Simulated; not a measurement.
# Timings for LiAlGeSiH2: HF and r²SCAN

LiAlGeSiH2 has 6 atoms, and is taken here as neutral and with spin multiplicity 3, which need not be its ground state. A run at the r²SCAN-D4/def2-SVP level (87 basis functions) took 5.7 s, on 2 threads of an Arm Neoverse V1.

Neighbour distances include: Ge–Si 2.53 Å, Al–Ge 2.41 Å, Al–Si 2.40 Å, Li–Al 2.67 Å. Single points, run with an electronic-structure code. Settings: unrestricted. Each one ran with 2 threads of an Arm Neoverse V1.

| Method | Basis | Energy (hartree) | Wall time | Notes |
| --- | --- | --- | --- | --- |
| r²SCAN-D4 | def2-SVP (87 functions) | −2617.05462 | 5.7 s | no search from other starts |
| HF | STO-3G (43 functions) | −2584.68758 | 4.8 s |  |

No cost ratio is given, since the runs differ in settings. ⟨S²⟩ of the unrestricted determinant reaches 2.84, against 2.00 for a pure spin state.

The r²SCAN-D4/def2-SVP run was launched with `dft run input.yaml --threads 2 --pin off --max-ram 4350MiB --events-out events.jsonl --progress --plain --runs-dir runs`.

Each time is the wall time of a single run on a host shared with other jobs, which makes it rough. The times of the program are those of a development build of December 2026. Unless noted, its times include a search for a lower state from other starts. The results hold for the settings shown, and need not be converged.
